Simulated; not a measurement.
# What PBE0 and CCSD(T) cost for CHAuSi

CHAuSi (SMILES [CH]1=[Si+][Au-]1) has 4 atoms, and is taken here as neutral and with spin multiplicity 1. A run at the CCSD(T)/def2-TZVPP level (143 basis functions) needed 1.9 min, on 1 thread of an Intel Xeon at 2.5 GHz (Skylake/Cascade Lake).

Neighbour distances: Au–Si 2.56 Å, Au–C 2.06 Å, Si–C 1.71 Å, C–H 1.09 Å. Single points, computed with an electronic-structure code. Settings: core potential. Hardware for each run: 1 thread of an Intel Xeon at 2.5 GHz (Skylake/Cascade Lake).
- PBE0 (def2-TZVPD, 132 functions; also forces): 12 s; energy −463.70908 hartree, HOMO–LUMO gap 3.40 eV, dipole 1.94 D
- CCSD(T) (def2-TZVPP, 143 functions; 6 frozen orbitals): 1.9 min; energy −463.00823 hartree, correlation energy −0.90294 hartree

No cost ratio is given, since the runs differ in settings.

The CCSD(T)/def2-TZVPP run was launched with `dft run input.yaml --threads 1 --pin off --max-ram 2610MiB --events-out events.jsonl --progress --plain --runs-dir runs`.

Each time is the wall time of a single run on a shared host, where other jobs can slow it. The times of the program are those of a development build of December 2026. Unless noted, its times include a search for a lower state from other starts. The results hold for the settings shown, and need not be converged.
